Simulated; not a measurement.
How long does r²SCAN take for WCl2F4?

The system is a crystal of composition WCl2F4. A run at the r²SCAN level (14 atoms, 4×4×4 k mesh) finished in 84 s, on 1 thread of an Arm Neoverse V1.

Cell: 14 atoms, space group P4_2/mnm, edges of 7.083, 7.083 and 8.259 Å, angles of 90°, 29.59 Å³ per atom. Single points with forces and stress, run with an electronic-structure code. Settings: no spin polarisation. Each one ran with 1 thread of an Arm Neoverse V1.

Method  Basis        k mesh  Gap (eV)  Pressure (GPa)  Largest force (eV/Å)  Wall time
PBE     PAW, 420 eV  2×2×2   3.12      0.0             0.001                 10 s
r²SCAN  PAW, 500 eV  4×4×4   3.41      −1.6            0.584                 84 s

No ratio is drawn from the two times, since the runs differ in settings.

The r²SCAN run was launched with:
    dft run input.yaml --threads 1 --pin off --max-ram 2560MiB --backend cpu --events-out ev --progress --plain --runs-dir out

Each time is the wall time of a single run on a host shared with other jobs, which makes it rough. The program was a development build of December 2026, and later builds may differ in speed. Gaps are read on the k mesh, which can miss the band edges. Results belong to these settings; their convergence is not shown here.
